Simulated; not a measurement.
# What r²SCAN and CCSD(T) cost for C4H11NSSi

C4H11NSSi (SMILES CC=C(C)S[SiH2]N) has 18 atoms, and is taken here as neutral and with spin multiplicity 1. A run at the CCSD(T)/def2-SVP level (161 basis functions) took 43 s, on 4 threads of an Arm Neoverse V2.

Neighbour distances include: Si–S 2.18 Å, C–S 1.82 Å, Si–N 1.73 Å, C–C 1.35 to 1.50 Å. Single points, run with an electronic-structure code. Each run used 4 threads of an Arm Neoverse V2.
- MP2 (def2-TZVPP, 393 functions; 15 frozen orbitals): 12 s; energy −900.12593 hartree, correlation energy −1.19323 hartree
- CCSD(T) (def2-SVP, 161 functions; 15 frozen orbitals): 43 s; energy −899.52550 hartree, correlation energy −1.07551 hartree

No ratio is drawn from the two times, since the runs differ in settings.

Another geometry was used too. Neighbour distances include: Si–S 2.15 Å, C–S 1.79 Å, Si–N 1.71 Å, C–C 1.32 to 1.50 Å. Single point, computed with an electronic-structure code. Settings: def2-SVP (161 functions); no search from other starts. r²SCAN-D4 took 2.2 s on 4 threads of an Arm Neoverse V2. Result: energy −900.95187 hartree.

The CCSD(T)/def2-SVP run was launched with `dft run input.yaml --threads 4 --pin off --max-ram 7830MiB --events-out events.jsonl --progress --plain --runs-dir runs`.

Times are wall-clock times, each measured once on a host shared with other jobs, which makes it rough. The times of the program are those of a development build of December 2026. Unless noted, its times include a search for a lower state from other starts. Results belong to these settings; their convergence is not shown here.
